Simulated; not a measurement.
# Timings for CH8GeOSi: PBE, CCSD(T) and more

CH8GeOSi (SMILES O[CH]([SiH3])[GeH3]) has 12 atoms, and is taken here as neutral and with spin multiplicity 1. A run at the CCSD(T)/def2-TZVPP level (264 basis functions) took 6.5 min, on 4 threads of an Arm Neoverse N1. Every run below took under ten minutes.

Neighbour distances include: Ge–C 1.97 Å, Si–C 1.89 Å, C–O 1.43 Å, Ge–H 1.54 Å. Single points, computed with an electronic-structure code. Each run used 4 threads of an Arm Neoverse N1.

| Method | Basis | Energy (hartree) | Correlation energy (hartree) | HOMO–LUMO gap (eV) | Dipole (D) | Wall time | Notes |
| --- | --- | --- | --- | --- | --- | --- | --- |
| PBE-D4 | def2-TZVPP (264 functions) | −2484.05718 | – | 5.56 | 1.31 | 4.7 s | also forces |
| r²SCAN-D4 | def2-TZVPP (264 functions) | −2484.56385 | – | 6.30 | 1.35 | 9.5 s | also forces |
| B3LYP-D4 | def2-TZVPP (264 functions) | −2484.75392 | – | 7.38 | 1.37 | 9.5 s | also forces |
| PBE0-D4 | def2-TZVPP (264 functions) | −2484.15119 | – | 7.86 | – | 6.5 s |  |
| ωB97X-V | def2-TZVPP (264 functions) | −2484.39250 | – | 12.18 | – | 16 s |  |
| B2PLYP | def2-TZVPP (264 functions) | −2484.07916 | – | – | – | 11 s | 16 frozen orbitals |
| MP2 | def2-QZVPP (513 functions) | −2482.88653 | −1.11595 | – | – | 49 s | 16 frozen orbitals |
| CCSD(T) | def2-TZVPP (264 functions) | −2482.60146 | −0.88769 | – | – | 6.5 min | 16 frozen orbitals |

On like hardware and at like settings, r²SCAN-D4/def2-TZVPP took about 2.0 times as long as PBE-D4/def2-TZVPP, and B3LYP-D4/def2-TZVPP about 2.0 times. No ratio to PBE-D4/def2-TZVPP is drawn for the other higher levels, since the runs differ in settings.

The CCSD(T)/def2-TZVPP run was launched with `dft run in.yaml --threads 4 --pin off --events-out ev --progress --plain --max-ram 10444MiB`.

Times are wall-clock times, each measured once on a shared host, where other jobs can slow it. The times of the program are those of a development build of December 2026. Unless noted, its times include a search for a lower state from other starts. Results belong to these settings; their convergence is not shown here.
